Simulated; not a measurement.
# How long does RPA@PBE take for CHGe2?

CHGe2 has 4 atoms, and is taken here as neutral and with spin multiplicity 4, which need not be its ground state. A run at the RPA@PBE/cc-pVDZ level (73 basis functions) took 21 s, on 1 thread of an Intel Xeon Platinum 8488C (Sapphire Rapids). Every run below took under five minutes.

Neighbour distances: Ge–Ge 2.79 Å, Ge–C 1.86 Å, Ge–H 1.81 Å. Single points, computed with an electronic-structure code. Settings: cc-pVDZ (73 functions); unrestricted. Each one ran with 1 thread of an Intel Xeon Platinum 8488C (Sapphire Rapids).

| Method | Energy (hartree) | Correlation energy (hartree) | Dipole (D) | Wall time | Notes |
| --- | --- | --- | --- | --- | --- |
| PBE | −4191.75958 | – | – | 19 s |  |
| revPBE | −4192.11191 | – | – | 20 s |  |
| r²SCAN | −4192.38937 | – | 0.97 | 68 s | also forces |
| HF | −4188.91732 | – | – | 24 s |  |
| B3LYP | −4192.51934 | – | – | 11 s |  |
| PBE0 | −4191.85690 | – | 0.99 | 7.5 s | also forces |
| ωB97M-V | −4192.17503 | – | 0.96 | 2.0 min | also forces |
| B2PLYP | −4191.53862 | – | – | 29 s | 29 frozen orbitals |
| RPA@PBE | −4189.32622 | −0.47545 | – | 21 s | 29 frozen orbitals |

No ratio to PBE is drawn for the higher levels, because of different settings or searches for a lower state.

The RPA@PBE run was launched with `dft run in.yaml --threads 1 --pin off --events-out ev --progress --plain --max-ram 2393MiB`.

Each time is the wall time of a single run on a shared host, where other jobs can slow it. The times of the program are those of a development build of December 2026. Unless noted, its times include a search for a lower state from other starts. Results belong to these settings; their convergence is not shown here.
